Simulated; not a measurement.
# CdZn3S4: results and run times by method

The system is a crystal of composition CdZn3S4. A run at the r²SCAN level (16 atoms, 4×4×4 k mesh) took 2.4 min, on 1 thread of an Intel Xeon Platinum 8259CL (Cascade Lake). Every run below took under five minutes.

Cell: 16 atoms, space group Pmn2_1, edges of 7.860, 6.803 and 6.436 Å, angles of 90°, 21.51 Å³ per atom. Single points, computed with an electronic-structure code. Settings: a 4×4×4 k mesh; no spin polarisation. Hardware for each run: 1 thread of an Intel Xeon Platinum 8259CL (Cascade Lake).

| Method | Basis | Gap (eV) | Pressure (GPa) | Largest force (eV/Å) | Wall time | Notes |
| --- | --- | --- | --- | --- | --- | --- |
| PBE | PAW, 420 eV | 1.74 | – | – | 2.7 min | started from an earlier run; also analysis of states |
| r²SCAN | PAW, 500 eV | 2.26 | −2.0 | 0.035 | 2.4 min | also forces and stress |

No ratio is drawn from the two times, since the runs differ in settings.

The r²SCAN run was launched with `dft run input.yaml --threads 1 --pin off --max-ram 2560MiB --backend cpu --events-out ev --progress --plain --runs-dir out`.

Each time is the wall time of a single run on a host shared with other jobs, which makes it rough. The program was a development build of December 2026, and later builds may differ in speed. Gaps are read on the k mesh, which can miss the band edges. The results hold for the settings shown, and need not be converged.
